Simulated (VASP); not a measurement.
# How long does r²SCAN take for NbFeSb?

The system is a crystal of composition NbFeSb. A relaxation of cell and atoms at the r²SCAN level (3 atoms, 8×8×8 k mesh) finished in 7.7 min in VASP, with 1 MPI rank on an Intel Xeon Platinum 8175M (Skylake). Every run below took under ten minutes.

Starting cell: 3 atoms, space group F-43m, edges of 4.201 Å, angles of 60°, 17.48 Å³ per atom. Relaxations of cell and atoms, computed with VASP 6.6.1. Settings: no spin polarisation.
- PBE (plane waves to 600 eV with PAW (Fe, Nb_sv, Sb); 8×8×8 mesh): 46 s with 1 MPI rank on an Intel Xeon 6975P-C (Granite Rapids); relaxed volume 17.60 Å³/atom, gap 0.54 eV
- PBEsol (plane waves to 600 eV with PAW (Fe, Nb_sv, Sb); 8×8×8 mesh): 94 s with 1 MPI rank on an Intel Xeon 6975P-C (Granite Rapids); relaxed volume 17.02 Å³/atom, gap 0.53 eV
- r²SCAN (plane waves to 600 eV with PAW (Fe, Nb_sv, Sb); 8×8×8 mesh): 7.7 min with 1 MPI rank on an Intel Xeon Platinum 8175M (Skylake); relaxed volume 17.32 Å³/atom, gap 0.75 eV
- r²SCAN (plane waves to 660 eV with PAW (Fe, Nb_sv, Sb); 10×10×10 mesh): 8.6 min with 1 MPI rank on an Intel Xeon Platinum 8488C (Sapphire Rapids); relaxed volume 17.32 Å³/atom, gap 0.75 eV

No ratio to PBE is drawn for r²SCAN (8×8×8 mesh) or r²SCAN (10×10×10 mesh), since the runs differ in hardware or settings. The cell relaxes to 17.32 Å³ per atom with r²SCAN (8×8×8 mesh), against 17.60 with PBE. The time of r²SCAN (10×10×10 mesh) includes a first relaxation with PBE, which took 82 s. A busy host probably lengthened the run of PBEsol.

The r²SCAN (8×8×8 mesh) run was launched with `mpirun -np 1 vasp_std > vasp.out`.

Times are wall-clock times, each measured once on a shared host, where other jobs can slow it. Gaps are read on the k mesh, which can miss the band edges. The results hold for the settings shown, and need not be converged.
